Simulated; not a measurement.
# How long does HSE06 take for BeSi17N23?

The system is a supercell of composition BeSi17N23 with a charge of +1 per cell. A run at the HSE06 level (41 atoms, 1×1×1 shifted k mesh) took 20 s, on 8 threads of an Intel Xeon Platinum 8259CL (Cascade Lake). Every run below took under a minute.

Cell: 41 atoms, edges of 7.663, 7.663 and 8.778 Å, angles of 90°, 90° and 120°, 10.89 Å³ per atom. Single points with forces, run with an electronic-structure code. Settings: no spin polarisation. Hardware for each run: 8 threads of an Intel Xeon Platinum 8259CL (Cascade Lake).
- PBE (plane waves to 420 eV with PAW (an earlier set); 2×2×2 shifted mesh): 4.1 s; gap 1.09 eV, largest force 0.182 eV/Å
- r²SCAN (plane waves to 500 eV with PAW (an earlier set); 1×1×1 shifted mesh): 3.5 s; gap 1.40 eV, largest force 0.286 eV/Å
- HSE06 (plane waves to 420 eV with PAW (an earlier set); 1×1×1 shifted mesh): 20 s; gap 2.28 eV, largest force 0.481 eV/Å

No ratio to PBE is drawn for r²SCAN or HSE06, since the runs differ in settings.

The HSE06 run was launched with `dft run input.yaml --threads 8 --pin off --max-ram 18841MiB --backend cpu --events-out ev --progress --plain --runs-dir out`.

Each time is the wall time of a single run on a host shared with other jobs, which makes it rough. The program was a development build of December 2026, and later builds may differ in speed. Gaps lie between the cell's highest filled and lowest empty level on the k mesh. The 1×1×1 mesh is coarse, and a denser one would cost more. The results hold for the settings shown, and need not be converged.
